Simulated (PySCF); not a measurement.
# What mPW1PW91 and PBE0 cost for C6H9NS

C6H9NS (SMILES CCCc1cncs1) has 17 atoms, and is taken here as neutral and with spin multiplicity 1. An NMR calculation at the PBE0/pcSseg-1 level (188 basis functions) took 21 s in PySCF, on 1 thread of an Intel Xeon 6975P-C (Granite Rapids). Every run below took under a minute.

Neighbour distances: C–S 1.74 Å, C–N 1.28 to 1.35 Å, C–C 1.36 to 1.53 Å, C–H 1.07 to 1.09 Å. NMR calculations with field gradients, computed with PySCF 2.14.0 (with in-house routines). Settings: density fitting. Hardware for each run: 1 thread of an Intel Xeon 6975P-C (Granite Rapids).
- PBE0 (pcSseg-1, 188 functions): 21 s; mean C shielding 98.5 ppm, mean H shielding 28.65 ppm, HOMO–LUMO gap 6.34 eV
- mPW1PW91 (6-31G*, 134 functions): 17 s; mean C shielding 114.1 ppm, mean H shielding 29.34 ppm, HOMO–LUMO gap 6.39 eV

No cost ratio is given, since the runs differ in settings.

Each time is the wall time of a single run on a shared host, where other jobs can slow it. Results belong to these settings; their convergence is not shown here.
